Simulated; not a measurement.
# How long does ωB97M-V take for CH4BrNSSi?

CH4BrNSSi (SMILES S[SiH2]N=CBr) has 9 atoms, and is taken here as neutral and with spin multiplicity 3, which need not be its ground state. A run at the ωB97M-V/def2-SVP level (116 basis functions) took 5.5 s, on 4 threads of an AMD EPYC 9R45 (Zen 5). Every run below took under ten seconds.

Neighbour distances include: C–Br 1.92 Å, Si–S 2.12 Å, Si–N 1.74 Å, C–N 1.23 Å. Single point, computed with an electronic-structure code. Settings: def2-SVP (116 functions); unrestricted. ωB97M-V took 5.5 s on 4 threads of an AMD EPYC 9R45 (Zen 5). Result: energy −3356.15095 hartree.

Another geometry was used too. Neighbour distances include: C–Br 2.02 Å, Si–S 2.29 Å, Si–N 1.58 Å, C–N 1.21 Å. The geometry need not be a minimum. Single point, run with an electronic-structure code. Settings: def2-SVP (116 functions); unrestricted. ωB97X took 4.9 s on 4 threads of an AMD EPYC 9R45 (Zen 5). Result: energy −3356.32258 hartree.

The ωB97M-V run was launched with `dft run in.yaml --threads 4 --pin off --events-out ev --progress --plain --max-ram 10444MiB`.

Each time is the wall time of a single run on a host shared with other jobs, which makes it rough. The times of the program are those of a development build of December 2026. Unless noted, its times include a search for a lower state from other starts. Results belong to these settings; their convergence is not shown here.
